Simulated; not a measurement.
# Timings for C3H5ClOS: PBE, CCSD(T) and more

C3H5ClOS (SMILES OCC=C(S)Cl) has 11 atoms, and is taken here as neutral and with spin multiplicity 1. A run at the CCSD(T)/def2-TZVPP level (278 basis functions) took 4.1 min, on 4 threads of an Arm Neoverse V2.

Neighbour distances include: C–Cl 1.73 Å, C–S 1.75 Å, C–O 1.41 Å, C–C 1.33 to 1.49 Å. Single points, computed with an electronic-structure code. Hardware for each run: 4 threads of an Arm Neoverse V2.

| Method | Basis | Energy (hartree) | Correlation energy (hartree) | HOMO–LUMO gap (eV) | Dipole (D) | Wall time | Notes |
| --- | --- | --- | --- | --- | --- | --- | --- |
| PBE-D4 | def2-TZVPP (278 functions) | −1050.43473 | – | 4.26 | 1.43 | 2.6 s | also forces |
| r²SCAN-D4 | def2-TZVPP (278 functions) | −1050.85101 | – | 4.65 | 1.49 | 5.0 s | also forces |
| PBE0-D4 | def2-TZVPP (278 functions) | −1050.51138 | – | 6.33 | – | 3.5 s |  |
| ωB97M-V | def2-TZVPP (278 functions) | −1050.89429 | – | 10.52 | 1.53 | 12 s | also forces |
| ωB97X-V | def2-TZVPP (278 functions) | −1050.82466 | – | 10.77 | – | 8.5 s |  |
| B2PLYP | def2-TZVPP (278 functions) | −1050.60061 | – | – | – | 6.5 s | 14 frozen orbitals |
| MP2 | def2-QZVPP (518 functions) | −1049.68418 | −1.18327 | – | – | 30 s | 14 frozen orbitals |
| CCSD(T) | def2-TZVPP (278 functions) | −1049.66702 | −1.19885 | – | – | 4.1 min | 14 frozen orbitals |

On like hardware and at like settings, r²SCAN-D4/def2-TZVPP took about 1.9 times as long as PBE-D4/def2-TZVPP, and ωB97M-V/def2-TZVPP about 4.5 times. No ratio to PBE-D4/def2-TZVPP is drawn for the other higher levels, since the runs differ in settings.

The CCSD(T)/def2-TZVPP run was launched with `dft run in.yaml --threads 4 --pin off --events-out ev --progress --plain --max-ram 10444MiB`.

Times are wall-clock times, each measured once on a shared host, where other jobs can slow it. The times of the program are those of a development build of December 2026. Unless noted, its times include a search for a lower state from other starts. The results hold for the settings shown, and need not be converged.
